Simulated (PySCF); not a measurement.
# How long does PBE0 take for C8H7FO?

C8H7FO (SMILES Cc1ccccc1C(=O)F) has 17 atoms, and is taken here as neutral and with spin multiplicity 1. An NMR calculation at the PBE0/pcSseg-1 level (205 basis functions) finished in 55 s in PySCF, on 1 thread of an Arm Neoverse N1. Every run below took under five minutes.

Neighbour distances: C–F 1.34 Å, C–O 1.19 Å, C–C 1.39 to 1.50 Å, C–H 1.09 to 1.10 Å. NMR calculations, computed with PySCF 2.14.0 (with in-house routines). Settings: pcSseg-1 (205 functions); density fitting. Each run used 1 thread of an Arm Neoverse N1.
- PBE: 77 s; mean C shielding 54.3 ppm, mean H shielding 25.71 ppm, HOMO–LUMO gap 3.94 eV
- PBE0 (continuum solvent, cyclohexane): 55 s; mean C shielding 56.6 ppm, mean H shielding 25.61 ppm, HOMO–LUMO gap 5.71 eV

No ratio is drawn from the two times, since the runs differ in settings.

Each time is the wall time of a single run on a host shared with other jobs, which makes it rough. The results hold for the settings shown, and need not be converged.
